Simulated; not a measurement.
# AlHIF: results and run times by method

AlHIF has 4 atoms, and is taken here as neutral and with spin multiplicity 1. A run at the CCSD(T)/def2-TZVPP level (137 basis functions) took 26 s, on 2 threads of an Arm Neoverse V1. Every run below took under a minute.

Neighbour distances: Al–F 1.66 Å, I–H 1.62 Å. No bond of normal length joins AlF and HI, which come within 3.70 Å. Single points, run with an electronic-structure code. Settings: def2-TZVPP (137 functions); core potential. Each one ran with 2 threads of an Arm Neoverse V1.
- PBE-D4: 1.1 s; energy −640.45237 hartree
- r²SCAN-D4: 2.7 s; energy −640.73445 hartree
- B3LYP-D4: 1.6 s; energy −640.82149 hartree
- PBE0-D4: 1.7 s; energy −640.49602 hartree, HOMO–LUMO gap 5.83 eV
- ωB97M-V: 6.0 s; energy −640.63847 hartree
- CCSD(T) (10 frozen orbitals): 26 s; energy −639.54056 hartree, correlation energy −0.82617 hartree

On like hardware and at like settings, r²SCAN-D4 took about 2.3 times as long as PBE-D4, ωB97M-V about 5.2 times and CCSD(T) about 23 times.

The CCSD(T) run was launched with `dft run in.yaml --threads 2 --pin off --events-out ev --progress --plain --max-ram 4352MiB`.

Each time is the wall time of a single run on a shared host, where other jobs can slow it. The times of the program are those of a development build of December 2026. Unless noted, its times include a search for a lower state from other starts. Results belong to these settings; their convergence is not shown here.
